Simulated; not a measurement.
# C8H16: results and run times by method

C8H16 has 24 atoms, and is taken here with a charge of +1 and with spin multiplicity 2. A run at the MP2/def2-QZVPP level (936 basis functions) took 27 s, on one NVIDIA H100 GPU and 5 threads of an AMD EPYC 7R13 (Zen 3). Every run below took under a minute.

Neighbour distances: C–C 1.33 to 1.53 Å, C–H 1.09 to 1.10 Å. Single points, run with an electronic-structure code. Settings: unrestricted. Each run used one NVIDIA H100 GPU and 5 threads of an AMD EPYC 7R13 (Zen 3).

| Method | Basis | Energy (hartree) | Correlation energy (hartree) | Wall time | Notes |
| --- | --- | --- | --- | --- | --- |
| PBE-D4 | def2-TZVPP (472 functions) | −313.84533 | – | 20 s |  |
| r²SCAN-D4 | def2-TZVPP (472 functions) | −314.08629 | – | 28 s |  |
| B3LYP-D4 | def2-TZVPP (472 functions) | −314.32166 | – | 24 s |  |
| PBE0-D4 | def2-TZVPP (472 functions) | −313.90012 | – | 28 s |  |
| ωB97M-V | def2-TZVPP (472 functions) | −314.09321 | – | 35 s |  |
| B2PLYP | def2-TZVPP (472 functions) | −313.96514 | – | 33 s | 8 frozen orbitals |
| MP2 | def2-TZVPP (472 functions) | −313.41945 | −1.33105 | 17 s | 8 frozen orbitals |
| MP2 | def2-QZVPP (936 functions) | −313.51731 | −1.41424 | 27 s | 8 frozen orbitals |

No ratio to PBE-D4/def2-TZVPP is drawn for the higher levels, because of different settings or searches for a lower state. A busy host probably lengthened these runs.

The MP2/def2-QZVPP run was launched with `dft run in.yaml --threads 5 --pin off --events-out ev --progress --plain --max-ram 66560MiB --backend cuda --devices 0, --max-vram 37GiB`.

Each time is the wall time of a single run on a shared host, where other jobs can slow it. Other jobs may have used the GPU too. The program was a development build of December 2026, and later builds may differ in speed. Unless noted, its times include a search for a lower state from other starts. Results belong to these settings; their convergence is not shown here.
